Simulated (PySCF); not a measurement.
# Timings for C5H3BF3NS: KT3 and B3LYP

C5H3BF3NS (SMILES FC(F)(F)c1bnccc1S) has 14 atoms, and is taken here as neutral and with spin multiplicity 1. A run at the B3LYP/def2-SVP level (173 basis functions) finished in 11 s in PySCF, on 1 thread of an Intel Xeon Platinum 8581C (Emerald Rapids). Every run below took under a minute.

Neighbour distances include: C–S 1.76 Å, C–F 1.34 to 1.35 Å, C–N 1.33 Å, C–C 1.38 to 1.49 Å. Single point, run with PySCF 2.14.0 (with in-house routines). Settings: def2-SVP (173 functions); density fitting; continuum solvent, methanol. B3LYP took 11 s on 1 thread of an Intel Xeon Platinum 8581C (Emerald Rapids). Result: energy −969.10142 hartree, HOMO–LUMO gap 4.17 eV, dipole 1.46 D.

The geometry is the same as above. NMR calculation, run with PySCF 2.14.0 (with in-house routines). Settings: pcSseg-1 (209 functions); density fitting; continuum solvent, methanol. KT3 took 24 s on 1 thread of an Intel Xeon Platinum 8581C (Emerald Rapids). Result: mean C shielding 56.2 ppm, mean H shielding 25.10 ppm, HOMO–LUMO gap 2.64 eV.

Each time is the wall time of a single run on a host shared with other jobs, which makes it rough. The results hold for the settings shown, and need not be converged.
